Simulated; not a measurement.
# Timings for SnSiH3Cl2F: PBE, MP2 and more

SnSiH3Cl2F (SMILES [F][Sn]([SiH3])([Cl])[Cl]) has 8 atoms, and is taken here as neutral and with spin multiplicity 1. A run at the MP2/def2-SVP level (109 basis functions) finished in 24 s, on 1 thread of an Arm Neoverse V2. Every run below took under five minutes.

Neighbour distances: Sn–Cl 2.31 Å, Sn–Si 2.57 Å, Sn–F 1.91 Å, Si–H 1.48 Å. Single points with forces, computed with an electronic-structure code. Settings: core potential. Each one ran with 1 thread of an Arm Neoverse V2.
- PBE (def2-TZVP, 210 functions): 50 s; energy −1525.42871 hartree, HOMO–LUMO gap 4.68 eV, dipole 4.25 D
- HF (def2-TZVP, 210 functions): 48 s; energy −1522.68969 hartree, HOMO–LUMO gap 13.15 eV, dipole 4.72 D
- B3LYP (def2-SVP, 109 functions): 22 s; energy −1525.61097 hartree, HOMO–LUMO gap 6.34 eV, dipole 4.27 D
- PBE0 (def2-TZVP, 210 functions): 71 s; energy −1525.54051 hartree, HOMO–LUMO gap 6.80 eV, dipole 4.45 D
- MP2 (def2-SVP, 109 functions; 20 frozen orbitals): 24 s; energy −1522.77870 hartree, correlation energy −0.65179 hartree

At the same numerical settings on the same kind of machine, PBE0/def2-TZVP took about 1.4 times as long as PBE/def2-TZVP. No ratio to PBE/def2-TZVP is drawn for B3LYP/def2-SVP or MP2/def2-SVP, since the runs differ in settings.

The MP2/def2-SVP run was launched with `dft run in.yaml --threads 1 --pin off --max-ram 2610MiB --events-out events.jsonl --progress --plain --runs-dir runs`.

Times are wall-clock times, each measured once on a shared host, where other jobs can slow it. The program was a development build of December 2026, and later builds may differ in speed. Unless noted, its times include a search for a lower state from other starts. The results hold for the settings shown, and need not be converged.
